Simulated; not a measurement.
# C6H18Hf2S: results and run times by method

C6H18Hf2S has 27 atoms, and is taken here with a charge of −1 and with spin multiplicity 2. A run at the B3LYP-D4/def2-TZVP level (411 basis functions) finished in 68 s, on 4 threads of an Arm Neoverse V2, building on an earlier run.

Neighbour distances: Hf–Hf 3.78 Å, Hf–S 2.45 Å, Hf–C 2.21 Å, C–H 1.11 Å. Single points, run with an electronic-structure code. Settings: def2-TZVP (411 functions); unrestricted; no search from other starts; core potential. Each one ran with 4 threads of an Arm Neoverse V2.
- PBE-D4 (started from an earlier run): 22 s; energy −733.45597 hartree
- B3LYP-D4 (started from an earlier run): 68 s; energy −734.02908 hartree
- PBE0-D4: 98 s; energy −733.46616 hartree

No ratio to PBE-D4 is drawn for B3LYP-D4 or PBE0-D4, because of different settings or a start from an earlier run. The highest filled level lies above zero in at least one run, where the extra charge is then held only by the finite basis.

The B3LYP-D4 run was launched with `dft run in.yaml --threads 4 --pin off --events-out ev --progress --plain --max-ram 6963MiB`.

Times are wall-clock times, each measured once on a host shared with other jobs, which makes it rough. The program was a development build of December 2026, and later builds may differ in speed. The results hold for the settings shown, and need not be converged.
